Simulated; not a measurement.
# What BLYP and CCSD(T) cost for C5B5

C5B5 has 10 atoms, and is taken here with a charge of −1 and with spin multiplicity 1. A run at the CCSD(T)/def2-SVPD level (200 basis functions) finished in 27 s, on 4 threads of an Intel Xeon 6975P-C (Granite Rapids), building on an earlier run. Every run below took under a minute.

Neighbour distances: C–C 1.28 to 1.33 Å, B–C 1.36 to 1.46 Å, B–B 1.63 to 1.90 Å. Single points, run with an electronic-structure code. Settings: no search from other starts; started from an earlier run. Each run used 4 threads of an Intel Xeon 6975P-C (Granite Rapids).

| Method | Basis | Energy (hartree) | Correlation energy (hartree) | HOMO–LUMO gap (eV) | Wall time | Notes |
| --- | --- | --- | --- | --- | --- | --- |
| BLYP-D4 | def2-TZVPD (370 functions) | −314.63479 | – | 1.67 | 3.5 s |  |
| revPBE-D4 | def2-TZVPD (370 functions) | −314.66869 | – | 1.71 | 3.2 s |  |
| r²SCAN-D4 | def2-TZVPD (370 functions) | −314.51095 | – | 1.89 | 4.9 s |  |
| PBE0-D4 | def2-TZVPD (370 functions) | −314.28728 | – | 3.19 | 9.5 s |  |
| B2PLYP | def2-TZVPD (370 functions) | −314.41445 | – | – | 11 s | 10 frozen orbitals |
| MP2 | def2-TZVPD (370 functions) | −313.82687 | −1.21104 | – | 11 s | 10 frozen orbitals |
| CCSD(T) | def2-SVPD (200 functions) | −313.42392 | −1.14279 | – | 27 s | 10 frozen orbitals |

No ratio to BLYP-D4/def2-TZVPD is drawn for the higher levels, because of different settings or a start from an earlier run.

The CCSD(T)/def2-SVPD run was launched with `dft run in.yaml --threads 4 --pin off --events-out ev --progress --plain --max-ram 4787MiB`.

Each time is the wall time of a single run on a host shared with other jobs, which makes it rough. The times of the program are those of a development build of December 2026. Results belong to these settings; their convergence is not shown here.
